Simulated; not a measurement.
# How long does r²SCAN take for Lu2IrCu?

The system is a crystal of composition Lu2IrCu. A relaxation of cell and atoms at the r²SCAN level (4 atoms, 12×12×12 k mesh) took 2.3 min, on 1 thread of an Intel Xeon Platinum 8488C (Sapphire Rapids). Every run below took under five minutes.

Starting cell: 4 atoms, space group Fm-3m, edges of 4.778 Å, angles of 60°, 19.28 Å³ per atom. Relaxations of cell and atoms, computed with an electronic-structure code. Settings: a 12×12×12 k mesh; no spin polarisation.
- PBE (plane waves to 420 eV with PAW): 1.8 min on 1 thread of an Arm Neoverse V1; relaxed volume 19.22 Å³/atom, no gap
- r²SCAN (plane waves to 500 eV with PAW): 2.3 min on 1 thread of an Intel Xeon Platinum 8488C (Sapphire Rapids); relaxed volume 18.74 Å³/atom, no gap

No ratio is drawn from the two times, since the runs differ in hardware and settings.

The r²SCAN run was launched with `dft run input.yaml --threads 1 --pin off --max-ram 2560MiB --backend cpu --events-out ev --progress --plain --runs-dir out`.

Times are wall-clock times, each measured once on a shared host, where other jobs can slow it. The program was a development build of December 2026, and later builds may differ in speed. Results belong to these settings; their convergence is not shown here.
